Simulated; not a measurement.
# CH5AlBO at 2 levels of theory: results, times and hardware

CH5AlBO (SMILES [BH+][O][AlH][CH3]) has 9 atoms, and is taken here with a charge of +1 and with spin multiplicity 1. A run at the CCSD(T)/def2-TZVP level (160 basis functions) took 11 s, on 2 threads of an Intel Xeon Platinum 8559C (Emerald Rapids).

Neighbour distances include: Al–O 1.90 Å, Al–C 1.91 Å, B–O 1.22 Å, Al–H 1.56 Å. Single points, computed with an electronic-structure code. Each run used 2 threads of an Intel Xeon Platinum 8559C (Emerald Rapids).

| Method | Basis | Energy (hartree) | Correlation energy (hartree) | HOMO–LUMO gap (eV) | Wall time | Notes |
| --- | --- | --- | --- | --- | --- | --- |
| PBE0 | def2-TZVPD (202 functions) | −383.20254 | – | 6.65 | 2.8 s | also forces |
| CCSD(T) | def2-TZVP (160 functions) | −382.75631 | −0.59906 | – | 11 s | 8 frozen orbitals |

No ratio is drawn from the two times, since the runs differ in settings.

The CCSD(T)/def2-TZVP run was launched with `dft run input.yaml --threads 2 --pin off --max-ram 4350MiB --events-out events.jsonl --progress --plain --runs-dir runs`.

Times are wall-clock times, each measured once on a shared host, where other jobs can slow it. The times of the program are those of a development build of December 2026. Unless noted, its times include a search for a lower state from other starts. The results hold for the settings shown, and need not be converged.
